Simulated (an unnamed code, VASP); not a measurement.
# What r²SCAN cost for LuInBr6

The system is a crystal of composition LuInBr6. A relaxation of cell and atoms at the r²SCAN+rVV10 level (8 atoms, 4×4×4 k mesh) finished in 1.8 h in VASP, with 1 MPI rank on an AMD EPYC (Zen 5).

Starting cell: 8 atoms, space group Fm-3m, edges of 7.593 Å, angles of 60°, 38.70 Å³ per atom. Relaxation of cell and atoms, run with VASP 6.6.1. Settings: plane waves to 660 eV with PAW (Br, In_d, Lu); a 4×4×4 k mesh; no spin polarisation. r²SCAN+rVV10 took 1.8 h with 1 MPI rank on an AMD EPYC (Zen 5). Result: relaxed volume 39.04 Å³/atom, gap 1.38 eV.

The time of r²SCAN+rVV10 includes a first relaxation with PBE, which took 8.9 min.

Starting cell: 8 atoms, space group Fm-3m, edges of 7.217 Å, angles of 60°, 33.23 Å³ per atom. Relaxation of cell and atoms, run with the unnamed code. Settings: plane waves to 420 eV with PAW; a 4×4×4 k mesh; no spin polarisation; PBEsol. Result: relaxed volume 38.70 Å³/atom, gap 0.73 eV.

Each step of the r²SCAN+rVV10 run was launched with `mpirun -np 1 vasp_std > vasp.out`.

Times are wall-clock times, each measured once on a host shared with other jobs, which makes it rough. Gaps are read on the k mesh, which can miss the band edges. The results hold for the settings shown, and need not be converged.
